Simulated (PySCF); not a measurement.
What PBE and B3LYP cost for CH3BCl2OSi

CH3BCl2OSi (SMILES O=C[SiH2]B(Cl)Cl) has 9 atoms, and is taken here as neutral and with spin multiplicity 1. An NMR calculation at the B3LYP/pcSseg-2 level (279 basis functions) took 45 s in PySCF, on 1 thread of an Arm Neoverse V1. Every run below took under a minute.

Neighbour distances include: B–Cl 1.74 to 1.75 Å, Si–C 1.94 Å, B–Si 2.02 Å, C–O 1.21 Å. NMR calculations, computed with PySCF 2.14.0 (with in-house routines). Settings: pcSseg-2 (279 functions); density fitting.

Method  Mean C shielding (ppm)  Mean H shielding (ppm)  HOMO–LUMO gap (eV)  Wall time  Hardware
BLYP    −75.6                   24.20                   2.69                57 s       1 thread, Arm Neoverse V1
PBE     −72.1                   23.87                   2.59                53 s       1 thread, Arm Neoverse V1
B3LYP   −71.4                   24.40                   4.54                45 s       1 thread, Arm Neoverse V1
PBE0    −66.4                   24.19                   4.90                33 s       1 thread, Arm Neoverse V2

With matching settings and hardware, B3LYP took about 0.85 times as long as PBE. A ratio under one can come from fewer iterations or a quieter host. No ratio to PBE is drawn for PBE0, since the runs differ in hardware.

Each time is the wall time of a single run on a shared host, where other jobs can slow it. The results hold for the settings shown, and need not be converged.
